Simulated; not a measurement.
# Sr2ZrTiO6: results and run times by method

The system is a periodic cell of composition Sr2ZrTiO6. A run at the HSE06 level (40 atoms, 1×1×1 shifted k mesh) needed 15 s, on one NVIDIA H100 GPU and 4 threads of an AMD EPYC 7R13 (Zen 3). Every run below took under a minute.

Cell: 40 atoms, space group Pc, edges of 7.994 Å, angles of 90°, 12.77 Å³ per atom. Single point with forces, populations and analysis of states, computed with an electronic-structure code. Settings: plane waves to 420 eV with PAW; a 1×1×1 shifted k mesh; no spin polarisation; symmetry off. HSE06 took 15 s on one NVIDIA H100 GPU and 4 threads of an AMD EPYC 7R13 (Zen 3). Result: gap 4.72 eV, largest force 0.168 eV/Å.

Starting cell: 40 atoms, edges of 8.021 Å, angles of 90°, 12.90 Å³ per atom. Relaxation of the atoms and part of the cell, run with an electronic-structure code. Further output: populations and fields on a grid. Settings: plane waves to 420 eV with PAW; a 1×1×1 shifted k mesh; no spin polarisation; symmetry off. PBEsol took 16 s on one NVIDIA H100 GPU and 4 threads of an AMD EPYC 7R13 (Zen 3). Result: relaxed volume 12.77 Å³/atom, gap 3.12 eV.

The HSE06 run was launched with `dft run in.yaml --threads 4 --pin off --max-ram 42750MiB --runs-dir r --events-out ev --progress --plain --backend cuda --devices 0, --max-vram 37GiB`.

Times are wall-clock times, each measured once on a shared host, where other jobs can slow it. Other jobs may have used the GPU too. The program was a development build of December 2026, and later builds may differ in speed. Gaps are read on the k mesh, which can miss the band edges. The 1×1×1 mesh is coarse, and a denser one would cost more. Results belong to these settings; their convergence is not shown here.
